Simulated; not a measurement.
# What r²SCAN and CCSD(T) cost for C4H8N2Si

C4H8N2Si (SMILES Cc1nccn1[SiH3]) has 15 atoms, and is taken here as neutral and with spin multiplicity 1. A run at the CCSD(T)/def2-SVP level (142 basis functions) took 73 s, on 2 threads of an Intel Xeon at 2.5 GHz (Skylake/Cascade Lake).

Neighbour distances include: Si–N 1.78 Å, C–N 1.31 to 1.39 Å, C–C 1.37 to 1.49 Å, Si–H 1.49 Å. Single points, run with an electronic-structure code. Hardware for each run: 2 threads of an Intel Xeon at 2.5 GHz (Skylake/Cascade Lake).
- MP2 (def2-TZVPP, 340 functions; 11 frozen orbitals): 42 s; energy −555.26147 hartree, correlation energy −1.17759 hartree
- CCSD(T) (def2-SVP, 142 functions; 11 frozen orbitals): 73 s; energy −554.74043 hartree, correlation energy −1.05504 hartree

No ratio is drawn from the two times, since the runs differ in settings.

Another geometry was used too. Neighbour distances include: Si–N 1.75 Å, C–N 1.30 to 1.38 Å, C–C 1.36 to 1.48 Å, Si–H 1.46 Å. Single point, computed with an electronic-structure code. Settings: def2-SVP (142 functions); no search from other starts. r²SCAN-D4 took 7.5 s on 2 threads of an Intel Xeon at 2.5 GHz (Skylake/Cascade Lake). Result: energy −555.78136 hartree, HOMO–LUMO gap 5.34 eV.

The CCSD(T)/def2-SVP run was launched with `dft run input.yaml --threads 2 --pin off --max-ram 5220MiB --events-out events.jsonl --progress --plain --runs-dir runs`.

Each time is the wall time of a single run on a host shared with other jobs, which makes it rough. The times of the program are those of a development build of December 2026. Unless noted, its times include a search for a lower state from other starts. Results belong to these settings; their convergence is not shown here.
